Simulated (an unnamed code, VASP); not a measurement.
ScBr: results and run times by method

The system is a crystal of composition ScBr. A run at the r²SCAN+SOC level (2 atoms, 10×10×10 k mesh) needed 9.0 min in VASP, with 1 MPI rank on an AMD EPYC (Zen 5).

Starting cell: 2 atoms, space group Fm-3m, edges of 4.093 Å, angles of 60°, 24.24 Å³ per atom. Relaxation of cell and atoms, computed with the unnamed code. Settings: plane waves to 420 eV with PAW; a 5×5×5 k mesh; no spin polarisation; PBEsol. Result: relaxed volume 20.62 Å³/atom, no gap.

Another cell: 2 atoms, space group Fm-3m, edges of 4.014 Å, angles of 60°, 22.86 Å³ per atom. Single point with populations, run with VASP 6.6.1. Settings: plane waves to 550 eV with PAW (Br, Sc_sv); a 10×10×10 k mesh; noncollinear spin. r²SCAN+SOC took 9.0 min with 1 MPI rank on an AMD EPYC (Zen 5). Result: pressure −3.1 GPa.

The time of r²SCAN+SOC includes a first step with PBE, which took 92 s.

Each step of the r²SCAN+SOC run was launched with:
    mpirun -np 1 vasp_ncl > vasp.out

Each time is the wall time of a single run on a host shared with other jobs, which makes it rough. The unnamed code was a development build of December 2026. Results belong to these settings; their convergence is not shown here.
